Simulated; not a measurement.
Be4Se3: results and run times by method

The system is a crystal of composition Be4Se3. A run at the r²SCAN level (7 atoms, 6×6×6 k mesh) took 16 s, on 1 thread of an Intel Xeon Platinum 8259CL (Cascade Lake). Every run below took under a minute.

Cell: 7 atoms, space group P-43m, edges of 4.946 Å, angles of 90°, 17.29 Å³ per atom. Single points with forces and stress, run with an electronic-structure code. Settings: no spin polarisation. Each run used 1 thread of an Intel Xeon Platinum 8259CL (Cascade Lake).

Method  Basis        k mesh  Gap (eV)  Pressure (GPa)  Largest force (eV/Å)  Wall time
PBE     PAW, 420 eV  4×4×4   0.96      0.0             0.001                 4.0 s
r²SCAN  PAW, 500 eV  6×6×6   1.21      −0.4            0.094                 16 s

No ratio is drawn from the two times, since the runs differ in settings.

The r²SCAN run was launched with:
    dft run input.yaml --threads 1 --pin off --max-ram 2560MiB --backend cpu --events-out ev --progress --plain --runs-dir out

Each time is the wall time of a single run on a shared host, where other jobs can slow it. The times of the program are those of a development build of December 2026. Gaps are read on the k mesh, which can miss the band edges. The results hold for the settings shown, and need not be converged.
